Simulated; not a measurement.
# Pt2Ga at 2 levels of theory: results, times and hardware

The system is a crystal of composition Pt2Ga. A run at the r²SCAN level (12 atoms, 6×8×4 k mesh) needed 9.5 min, on 1 thread of an Intel Xeon at 2.7 GHz. Every run below took under ten minutes.

Cell: 12 atoms, space group Pnma, edges of 5.547, 4.120 and 8.029 Å, angles of 90°, 15.29 Å³ per atom. Single points with forces, stress, bands on a path, DOS, populations and fields on a grid, computed with an electronic-structure code. Settings: a 6×8×4 k mesh; no spin polarisation. Each run used 1 thread of an Intel Xeon at 2.7 GHz.

| Method | Basis | Gap (eV) | Pressure (GPa) | Largest force (eV/Å) | Wall time |
| --- | --- | --- | --- | --- | --- |
| PBE | PAW, 420 eV | none | 0.0 | 0.001 | 6.5 min |
| r²SCAN | PAW, 500 eV | none | −5.7 | 0.126 | 9.5 min |

No ratio is drawn from the two times, since the runs differ in settings.

The r²SCAN run was launched with `dft run input.yaml --threads 1 --pin off --max-ram 2560MiB --backend cpu --events-out ev --progress --plain --runs-dir out`.

Times are wall-clock times, each measured once on a host shared with other jobs, which makes it rough. The times of the program are those of a development build of December 2026. The results hold for the settings shown, and need not be converged.
